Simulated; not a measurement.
# Timings for C4H8Cl3GaO: PBE, MP2 and more

C4H8Cl3GaO has 17 atoms, and is taken here as neutral and with spin multiplicity 1. A run at the MP2/def2-TZVP level (362 basis functions) needed 17 s, on 4 threads of an Intel Xeon Platinum 8259CL (Cascade Lake), building on an earlier run.

Neighbour distances include: Ga–Cl 2.17 to 2.18 Å, Ga–O 2.06 Å, C–O 1.46 Å, C–C 1.53 to 1.55 Å. Single points, computed with an electronic-structure code. Settings: no search from other starts. Hardware for each run: 4 threads of an Intel Xeon Platinum 8259CL (Cascade Lake).

| Method | Basis | Energy (hartree) | Correlation energy (hartree) | HOMO–LUMO gap (eV) | Dipole (D) | Wall time | Notes |
| --- | --- | --- | --- | --- | --- | --- | --- |
| LDA | def2-TZVP (362 functions) | −3528.75156 | – | 5.21 | – | 4.0 s | started from an earlier run |
| PBE-D4 | def2-TZVP (362 functions) | −3537.10356 | – | 5.39 | – | 6.0 s | started from an earlier run |
| r²SCAN-D4 | def2-TZVP (362 functions) | −3538.01567 | – | 6.07 | – | 11 s | started from an earlier run |
| HF | 6-31G (127 functions) | −3532.41679 | – | 14.40 | – | 2.0 s |  |
| B3LYP-D4 | 6-31G (127 functions) | −3537.73362 | – | 6.90 | – | 3.6 s |  |
| PBE0-D4 | def2-TZVP (362 functions) | −3537.28121 | – | 7.82 | 6.17 | 21 s | started from an earlier run; also forces |
| r²SCANh-D4 | def2-TZVP (362 functions) | −3537.99178 | – | 6.94 | – | 18 s | started from an earlier run |
| MP2 | def2-TZVP (362 functions) | −3534.74130 | −1.67484 | – | – | 17 s | 29 frozen orbitals; started from an earlier run |

At the same numerical settings on the same kind of machine, B3LYP-D4/6-31G took about 1.7 times as long as HF/6-31G. No ratio to HF/6-31G is drawn for PBE0-D4/def2-TZVP, r²SCANh-D4/def2-TZVP or MP2/def2-TZVP, since the runs differ in settings.

The MP2/def2-TZVP run was launched with `dft run in.yaml --threads 4 --pin off --events-out ev --progress --plain --max-ram 6963MiB`.

Times are wall-clock times, each measured once on a shared host, where other jobs can slow it. The times of the program are those of a development build of December 2026. Results belong to these settings; their convergence is not shown here.
